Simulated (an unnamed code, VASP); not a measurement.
# How long does r²SCAN take for MgTiN2?

The system is a crystal of composition MgTiN2. A relaxation of cell and atoms at the r²SCAN level (8 atoms, 7×7×2 k mesh) finished in 30 s in the unnamed code, on 1 thread of an Intel Xeon Platinum 8559C (Emerald Rapids).

Starting cell: 8 atoms, space group P6_3/mmc, edges of 2.889, 2.889 and 10.470 Å, angles of 90°, 90° and 120°, 9.46 Å³ per atom. Relaxation of cell and atoms, run with the unnamed code. Settings: plane waves to 500 eV with PAW; a 7×7×2 k mesh; spin-polarised. r²SCAN took 30 s on 1 thread of an Intel Xeon Platinum 8559C (Emerald Rapids). Result: relaxed volume 9.79 Å³/atom, gap 0.21 eV.

Another cell: 8 atoms, space group P6_3/mmc, edges of 3.003, 3.003 and 10.449 Å, angles of 90°, 90° and 120°, 10.20 Å³ per atom. Single point with forces, stress and populations, run with VASP 6.6.1. Settings: plane waves to 600 eV with PAW (Mg, N, Ti_sv); a 7×7×2 k mesh; spin-polarised; RPBE. Result: no gap, pressure −0.2 GPa, largest force 0.056 eV/Å.

The r²SCAN run was launched with `dft run input.yaml --threads 1 --pin off --max-ram 2560MiB --backend cpu --events-out ev --progress --plain --runs-dir out`.

Each time is the wall time of a single run on a host shared with other jobs, which makes it rough. The times of the unnamed code are those of a development build of December 2026. With spin, its times can include a search for a lower state. Gaps are read on the k mesh, which can miss the band edges. The results hold for the settings shown, and need not be converged.
